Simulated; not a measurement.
Timings for La5Ge3O: PBE and r²SCAN

The system is a crystal of composition La5Ge3O. A run at the r²SCAN level (18 atoms, 5×5×5 k mesh) took 3.7 min, on 2 threads of an Intel Xeon at 2.5 GHz (Skylake/Cascade Lake). Every run below took under five minutes.

Cell: 18 atoms, space group P6_3/mcm, edges of 8.982, 8.982 and 6.740 Å, angles of 90°, 90° and 120°, 26.16 Å³ per atom. Single points with forces and stress, computed with an electronic-structure code. Settings: no spin polarisation.

Method  Basis        k mesh  Gap (eV)  Pressure (GPa)  Largest force (eV/Å)  Wall time  Hardware                                                 Notes
PBE     PAW, 420 eV  3×3×4   none      0.4             0.079                 46 s       1 thread, Arm Neoverse V2
r²SCAN  PAW, 500 eV  5×5×5   none      0.2             0.002                 3.7 min    2 threads, Intel Xeon at 2.5 GHz (Skylake/Cascade Lake)  also populations and field gradients

No cost ratio is given, since the runs differ in hardware and settings.

The r²SCAN run was launched with:
    dft run input.yaml --threads 2 --pin off --max-ram 5120MiB --backend cpu --events-out ev --progress --plain --runs-dir out

Times are wall-clock times, each measured once on a shared host, where other jobs can slow it. The times of the program are those of a development build of December 2026. Results belong to these settings; their convergence is not shown here.
